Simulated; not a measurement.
# C2H9Si2 at 3 levels of theory: results, times and hardware

C2H9Si2 (SMILES C[SiH+][SiH2]C) has 13 atoms, and is taken here with a charge of +1 and with spin multiplicity 1. A run at the B3LYP/aug-pcseg-2 level (399 basis functions) took 6.5 s, on one NVIDIA H100 GPU and 2 threads of an AMD EPYC 7R13 (Zen 3). Every run below took under ten seconds.

Neighbour distances: Si–Si 2.39 Å, Si–C 1.89 Å, Si–H 1.47 Å, C–H 1.09 Å. Single points, run with an electronic-structure code. Each one ran with 2 threads of an AMD EPYC 7R43 (Zen 3).

| Method | Basis | Energy (hartree) | Wall time | Notes |
| --- | --- | --- | --- | --- |
| r²SCAN-D4 | def2-SVP (109 functions) | −659.97045 | 1.7 s | no search from other starts |
| HF | STO-3G (37 functions) | −651.10791 | 0.20 s |  |

No cost ratio is given, since the runs differ in settings.

Another geometry was used too. Neighbour distances: Si–Si 2.33 Å, Si–C 1.88 Å, Si–H 1.49 Å, C–H 1.09 Å. Single point with forces, run with an electronic-structure code. Settings: aug-pcseg-2 (399 functions); no search from other starts. B3LYP took 6.5 s on one NVIDIA H100 GPU and 2 threads of an AMD EPYC 7R13 (Zen 3). Result: energy −660.41977 hartree.

The B3LYP/aug-pcseg-2 run was launched with `dft run in.yaml --threads 2 --pin off --events-out ev --progress --plain --max-ram 32768MiB --backend cuda --devices 0, --max-vram 18GiB`.

Each time is the wall time of a single run on a shared host, where other jobs can slow it. Other jobs may have used the GPU too. The times of the program are those of a development build of December 2026. Unless noted, its times include a search for a lower state from other starts. Results belong to these settings; their convergence is not shown here.
